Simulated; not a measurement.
Timings for CH4OSZn: HF and r²SCAN

CH4OSZn has 8 atoms, and is taken here as neutral and with spin multiplicity 1. A run at the r²SCAN-D4/def2-SVP level (97 basis functions) needed 1.9 s, on 2 threads of an Arm Neoverse V1.

Neighbour distances include: S–O 1.62 Å, C–S 1.82 Å, Zn–H 1.69 Å, O–H 1.04 Å. Single points, computed with an electronic-structure code. Each run used 2 threads of an Arm Neoverse V1.

Method     Basis                    Energy (hartree)  Wall time  Notes
r²SCAN-D4  def2-SVP (97 functions)  −2292.68566       1.9 s      no search from other starts
HF         STO-3G (41 functions)    −2263.85875       1.8 s

No ratio is drawn from the two times, since the runs differ in settings.

The r²SCAN-D4/def2-SVP run was launched with:
    dft run input.yaml --threads 2 --pin off --max-ram 4350MiB --events-out events.jsonl --progress --plain --runs-dir runs

Each time is the wall time of a single run on a host shared with other jobs, which makes it rough. The times of the program are those of a development build of December 2026. Unless noted, its times include a search for a lower state from other starts. The results hold for the settings shown, and need not be converged.
